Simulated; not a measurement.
# How long does HSE06 take for In32GeAs31?

The system is a supercell of composition In32GeAs31. A run at the HSE06 level (64 atoms, 1×1×1 shifted k mesh) took 3.6 min, on one NVIDIA GB300 GPU and 8 threads of an Arm Neoverse V2.

Cell: 64 atoms, edges of 12.175 Å, angles of 90°, 28.20 Å³ per atom. Single point with forces, populations and analysis of states, run with an electronic-structure code. Settings: plane waves to 420 eV with PAW; a 1×1×1 shifted k mesh; spin-polarised; symmetry off. HSE06 took 3.6 min on one NVIDIA GB300 GPU and 8 threads of an Arm Neoverse V2. Result: largest force 0.286 eV/Å.

At one k point in this cell, the results of HSE06 may be off.

Starting cell: 64 atoms, edges of 12.175 Å, angles of 90°, 28.20 Å³ per atom. Its atoms' positions may differ from those above. Relaxation of the atoms, run with an electronic-structure code. Further output: populations. Settings: plane waves to 420 eV with PAW; a 1×1×1 shifted k mesh; spin-polarised; symmetry off. PBEsol took 14 s on one NVIDIA GB300 GPU and 8 threads of an Arm Neoverse V2. Result: gap 0.01 eV, net moment 0.86 μB.

The HSE06 run was launched with `dft run in.yaml --threads 8 --pin off --max-ram 118750MiB --runs-dir r --events-out ev --progress --plain --backend cuda --devices 0,`.

Times are wall-clock times, each measured once on a host shared with other jobs, which makes it rough. Other jobs may have used the GPU too. The program was a development build of December 2026, and later builds may differ in speed. With spin, its times can include a search for a lower state. Gaps lie between the cell's highest filled and lowest empty level on the k mesh. Results belong to these settings; their convergence is not shown here.
